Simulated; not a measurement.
# The cost of calculations on Ba2Bi3

The system is a crystal of composition Ba2Bi3. A relaxation of cell and atoms at the r²SCAN level (5 atoms, 10×10×10 k mesh) took 13 min, on 1 thread of an Arm Neoverse V1.

Starting cell: 5 atoms, space group Immm, edges of 6.832 Å, angles of 138.7°, 108.4° and 86.1°, 38.43 Å³ per atom. Relaxations of cell and atoms, run with an electronic-structure code. Settings: a 10×10×10 k mesh; no spin polarisation.

| Method | Basis | Relaxed volume (Å³/atom) | Gap (eV) | Wall time | Hardware | Notes |
| --- | --- | --- | --- | --- | --- | --- |
| PBE | PAW, 420 eV | 39.75 | none | 89 s | 4 threads, Arm Neoverse V1 |  |
| PBEsol | PAW, 420 eV | 37.55 | none | 8.5 min | 1 thread, Arm Neoverse V1 | also fields on a grid |
| r²SCAN | PAW, 500 eV | 39.36 | none | 13 min | 1 thread, Arm Neoverse V1 |  |

No ratio to PBE is drawn for r²SCAN, since the runs differ in hardware and settings.

The r²SCAN run was launched with `dft run input.yaml --threads 1 --pin off --max-ram 2560MiB --backend cpu --events-out ev --progress --plain --runs-dir out`.

Times are wall-clock times, each measured once on a shared host, where other jobs can slow it. The times of the program are those of a development build of December 2026. Results belong to these settings; their convergence is not shown here.
